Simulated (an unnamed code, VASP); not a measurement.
# What r²SCAN cost for LaRhI6

The system is a crystal of composition LaRhI6. A relaxation of cell and atoms at the r²SCAN+rVV10 level (8 atoms, 4×4×4 k mesh) finished in 88 s in the unnamed code, on 4 threads of an Arm Neoverse V1.

Starting cell: 8 atoms, space group Fm-3m, edges of 8.091 Å, angles of 60°, 46.82 Å³ per atom. Relaxation of cell and atoms, run with the unnamed code. Further output: fields on a grid. Settings: plane waves to 500 eV with PAW; a 4×4×4 k mesh; no spin polarisation. r²SCAN+rVV10 took 88 s on 4 threads of an Arm Neoverse V1. Result: relaxed volume 48.24 Å³/atom, gap 0.48 eV.

The cell is the same as at the start above. Single point with forces and stress, run with VASP 6.6.1. Settings: plane waves to 520 eV with PAW (I, La, Rh_pv); a 4×4×4 k mesh; no spin polarisation; PBEsol. Result: gap 0.29 eV, pressure 0.0 GPa.

The r²SCAN+rVV10 run was launched with `dft run input.yaml --threads 4 --pin off --max-ram 4608MiB --backend cpu --events-out ev --progress --plain --runs-dir out`.

Each time is the wall time of a single run on a shared host, where other jobs can slow it. The unnamed code was a development build of December 2026, and later builds may differ in speed. Gaps are read on the k mesh, which can miss the band edges. The results hold for the settings shown, and need not be converged.
